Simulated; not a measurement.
# What PBE and CCSD(T) cost for Li2Si4

Li2Si4 has 6 atoms, and is taken here as neutral and with spin multiplicity 1. A run at the CCSD(T)/def2-TZVPP level (206 basis functions) needed 59 s, on 4 threads of an Arm Neoverse N1, building on an earlier run. Every run below took under five minutes.

Neighbour distances: Si–Si 2.31 to 2.42 Å, Li–Si 2.40 to 2.91 Å. Single points, computed with an electronic-structure code. Settings: no search from other starts; started from an earlier run. Hardware for each run: 4 threads of an Arm Neoverse N1.
- PBE-D4 (def2-TZVP, 176 functions; also forces): 3.6 s; energy −1172.41261 hartree, HOMO–LUMO gap 0.85 eV, dipole 9.39 D
- r²SCAN-D4 (def2-TZVP, 176 functions): 7.5 s; energy −1172.90716 hartree, HOMO–LUMO gap 1.00 eV
- PBE0-D4 (def2-TZVP, 176 functions): 6.0 s; energy −1172.50781 hartree, HOMO–LUMO gap 2.14 eV
- r²SCAN0-D4 (def2-TZVP, 176 functions): 8.0 s; energy −1172.88127 hartree, HOMO–LUMO gap 2.22 eV
- PBE-QIDH (def2-TZVP, 176 functions; 20 frozen orbitals): 8.5 s; energy −1172.14731 hartree
- CCSD(T) (def2-TZVPP, 206 functions; 20 frozen orbitals): 59 s; energy −1171.19187 hartree, correlation energy −0.61681 hartree

No ratio to PBE-D4/def2-TZVP is drawn for the higher levels, since the runs differ in settings.

The CCSD(T)/def2-TZVPP run was launched with `dft run in.yaml --threads 4 --pin off --events-out ev --progress --plain --max-ram 3916MiB`.

Each time is the wall time of a single run on a shared host, where other jobs can slow it. The times of the program are those of a development build of December 2026. Results belong to these settings; their convergence is not shown here.
